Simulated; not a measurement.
How long does PBE0 take for C9H7NO2Ru?

C9H7NO2Ru has 20 atoms, and is taken here with a charge of +1 and with spin multiplicity 2. A run at the PBE0-D4/def2-TZVP level (454 basis functions) took 99 s, on 4 threads of an Arm Neoverse V2.

Neighbour distances include: Ru–C 1.86 to 2.28 Å, C–O 1.15 Å, C–N 1.17 Å, C–C 1.42 to 1.49 Å. Single points, computed with an electronic-structure code. Settings: def2-TZVP (454 functions); unrestricted; no search from other starts; core potential. Each one ran with 4 threads of an Arm Neoverse V2.

Method     Energy (hartree)  Wall time  Notes
PBE-D4     −646.69949        34 s       started from an earlier run
r²SCAN-D4  −647.04699        70 s       started from an earlier run
PBE0-D4    −646.64425        99 s

No ratio to PBE-D4 is drawn for r²SCAN-D4 or PBE0-D4, because of different settings or a start from an earlier run.

The PBE0-D4 run was launched with:
    dft run in.yaml --threads 4 --pin off --events-out ev --progress --plain --max-ram 6963MiB

Each time is the wall time of a single run on a host shared with other jobs, which makes it rough. The times of the program are those of a development build of December 2026. The results hold for the settings shown, and need not be converged.
